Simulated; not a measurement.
# C6H5NSe: results and run times by method

C6H5NSe (SMILES CC#Cc1c[se]cn1) has 13 atoms, and is taken here as neutral and with spin multiplicity 1. A run at the r²SCAN-D4/def2-SVP level (155 basis functions) needed 2.7 s, on 4 threads of an Arm Neoverse V1. Every run below took under ten seconds.

Neighbour distances: C–Se 1.85 to 1.89 Å, C–N 1.27 to 1.36 Å, C–C 1.20 to 1.44 Å, C–H 1.07 to 1.09 Å. Single points, computed with an electronic-structure code. Hardware for each run: 4 threads of an Arm Neoverse V1.
- r²SCAN-D4 (def2-SVP, 155 functions; no search from other starts): 2.7 s; energy −2687.20061 hartree
- HF (STO-3G, 58 functions): 0.33 s; energy −2654.53111 hartree

No ratio is drawn from the two times, since the runs differ in settings.

The r²SCAN-D4/def2-SVP run was launched with `dft run input.yaml --threads 4 --pin off --max-ram 7830MiB --events-out events.jsonl --progress --plain --runs-dir runs`.

Times are wall-clock times, each measured once on a host shared with other jobs, which makes it rough. The program was a development build of December 2026, and later builds may differ in speed. Unless noted, its times include a search for a lower state from other starts. Results belong to these settings; their convergence is not shown here.
